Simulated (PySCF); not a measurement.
# Timings for CClLiO2: CAM-B3LYP and PBE0

CClLiO2 has 5 atoms, and is taken here as neutral and with spin multiplicity 1. An NMR calculation at the PBE0/pcSseg-2 level (172 basis functions) took 12 s in PySCF, on 1 thread of an Arm Neoverse V2. Every run below took under a minute.

Neighbour distances: Li–Cl 2.06 Å, C–O 1.14 to 1.17 Å, Li–O 1.99 Å. TDDFT calculation with polarisability, run with PySCF 2.14.0 (with in-house routines). Settings: def2-TZVPD (180 functions); density fitting. CAM-B3LYP (6 singlets and 2 triplets) took 15 s on 1 thread of an Arm Neoverse V2. Result: lowest singlet excitation 5.38 eV, HOMO–LUMO gap 8.02 eV.

The geometry is the same as above. NMR calculation with field gradients, run with PySCF 2.14.0 (with in-house routines). Settings: pcSseg-2 (172 functions); density fitting. PBE0 took 12 s on 1 thread of an Arm Neoverse V2. Result: mean C shielding 52.4 ppm, HOMO–LUMO gap 6.21 eV.

Times are wall-clock times, each measured once on a shared host, where other jobs can slow it. The results hold for the settings shown, and need not be converged.
